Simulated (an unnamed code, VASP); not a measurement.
# C10O20: results and run times by method

The system is a disordered cell of composition C10O20. A relaxation of the atoms at the r²SCAN-D3(BJ) level (30 atoms, 1×1×1 k mesh) needed 7.0 min in the unnamed code, on 2 threads of an Intel Xeon Platinum 8488C (Sapphire Rapids).

Starting cell: 30 atoms, edges of 8.988 Å, angles of 90°, 24.20 Å³ per atom. Relaxation of the atoms, run with the unnamed code. Settings: plane waves to 500 eV with PAW; a 1×1×1 k mesh; no spin polarisation. r²SCAN-D3(BJ) took 7.0 min on 2 threads of an Intel Xeon Platinum 8488C (Sapphire Rapids). Result: gap 7.39 eV.

Another structure of this composition: 30 atoms, edges of 8.406 Å, angles of 90°, 19.80 Å³ per atom. Single point with forces and stress, run with VASP 6.6.1. Settings: plane waves to 1000 eV with PAW (C_h, O_h); a 1×1×1 k mesh; no spin polarisation; PBE-D3(BJ). Result: pressure 0.1 GPa, largest force 0.052 eV/Å.

The r²SCAN-D3(BJ) run was launched with `dft run input.yaml --threads 2 --pin off --max-ram 5120MiB --backend cpu --events-out ev --progress --plain --runs-dir out`.

Each time is the wall time of a single run on a shared host, where other jobs can slow it. The unnamed code was a development build of December 2026, and later builds may differ in speed. Gaps lie between the cell's highest filled and lowest empty level on the k mesh. The 1×1×1 mesh is coarse, and a denser one would cost more. The results hold for the settings shown, and need not be converged.
